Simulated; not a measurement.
# WH5O2Cl at 2 levels of theory: results, times and hardware

WH5O2Cl has 9 atoms, and is taken here as neutral and with spin multiplicity 1. A geometry optimisation at the B3LYP/def2-SVP level (103 basis functions) took 31 s, on 2 threads of an AMD EPYC 7R32 (Zen 2). Every run below took under five minutes.

Neighbour distances at the start: W–Cl 2.39 Å, W–O 1.94 Å, W–H 1.72 Å, O–H 1.01 Å. Geometry optimisation, run with an electronic-structure code. Settings: def2-SVP (103 functions); core potential. B3LYP took 31 s on 2 threads of an AMD EPYC 7R32 (Zen 2). Result: energy −680.59490 hartree, dipole 2.63 D.

Neighbour distances at the start: W–Cl 2.28 Å, W–O 1.92 to 1.93 Å, W–H 1.68 to 1.72 Å, O–H 0.98 Å. Geometry optimisation, computed with an electronic-structure code. Settings: def2-SVP (103 functions); core potential. PBE took 91 s on 2 threads of an Arm Neoverse V1. Result: energy −680.24344 hartree, dipole 3.47 D.

The B3LYP run was launched with `dft run input.yaml --threads 2 --pin off --max-ram 3072MiB --backend cpu --events-out ev --progress --plain --runs-dir out`.

Times are wall-clock times, each measured once on a host shared with other jobs, which makes it rough. The times of the program are those of a development build of December 2026. Unless noted, its times include a search for a lower state from other starts. Results belong to these settings; their convergence is not shown here.
